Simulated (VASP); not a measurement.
# The cost of calculations on KNa2Sb

The system is a crystal of composition KNa2Sb. A run at the r²SCAN level (4 atoms, 6×6×6 k mesh) needed 2.1 min in VASP, with 1 MPI rank on an Intel Xeon Platinum 8488C (Sapphire Rapids). Every run below took under five minutes.

Cell: 4 atoms, space group Fm-3m, edges of 5.448 Å, angles of 60°, 28.58 Å³ per atom. Single points, computed with VASP 6.6.1. Settings: no spin polarisation.

| Method | Basis | k mesh | Gap (eV) | Pressure (GPa) | Wall time | Hardware |
| --- | --- | --- | --- | --- | --- | --- |
| PBE | PAW (K_sv, Na_pv, Sb), 500 eV | 4×4×4 | 0.80 | 0.8 | 15 s | 1 MPI rank, AMD EPYC 9R14 (Zen 4) |
| r²SCAN | PAW (K_sv, Na_pv, Sb), 550 eV | 6×6×6 | 1.47 | 0.1 | 2.1 min | 1 MPI rank, Intel Xeon Platinum 8488C (Sapphire Rapids) |

No ratio is drawn from the two times, since the runs differ in hardware and settings. The time of r²SCAN includes a first step with PBE, which took 27 s.

Each step of the r²SCAN run was launched with `mpirun -np 1 vasp_std > vasp.out`.

Each time is the wall time of a single run on a host shared with other jobs, which makes it rough. Gaps are read on the k mesh, which can miss the band edges. Results belong to these settings; their convergence is not shown here.
